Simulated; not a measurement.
# How long does r²SCAN take for C3H6OZn?

C3H6OZn has 11 atoms, and is taken here as neutral and with spin multiplicity 1. A run at the r²SCAN-D4/def2-SVP level (117 basis functions) finished in 2.3 s, on 2 threads of an Arm Neoverse V1. Every run below took under ten seconds.

Neighbour distances: C–O 1.40 Å, C–C 1.46 to 1.50 Å, C–H 1.08 to 1.10 Å. No bond of normal length joins C3H6O and Zn, which come within 2.38 Å. Single points, computed with an electronic-structure code. Hardware for each run: 2 threads of an Arm Neoverse V1.

| Method | Basis | Energy (hartree) | Wall time | Notes |
| --- | --- | --- | --- | --- |
| r²SCAN-D4 | def2-SVP (117 functions) | −1971.95836 | 2.3 s | no search from other starts |
| HF | STO-3G (44 functions) | −1946.68231 | 2.7 s |  |

No cost ratio is given, since the runs differ in settings.

The r²SCAN-D4/def2-SVP run was launched with `dft run input.yaml --threads 2 --pin off --max-ram 4350MiB --events-out events.jsonl --progress --plain --runs-dir runs`.

Times are wall-clock times, each measured once on a shared host, where other jobs can slow it. The program was a development build of December 2026, and later builds may differ in speed. Unless noted, its times include a search for a lower state from other starts. Results belong to these settings; their convergence is not shown here.
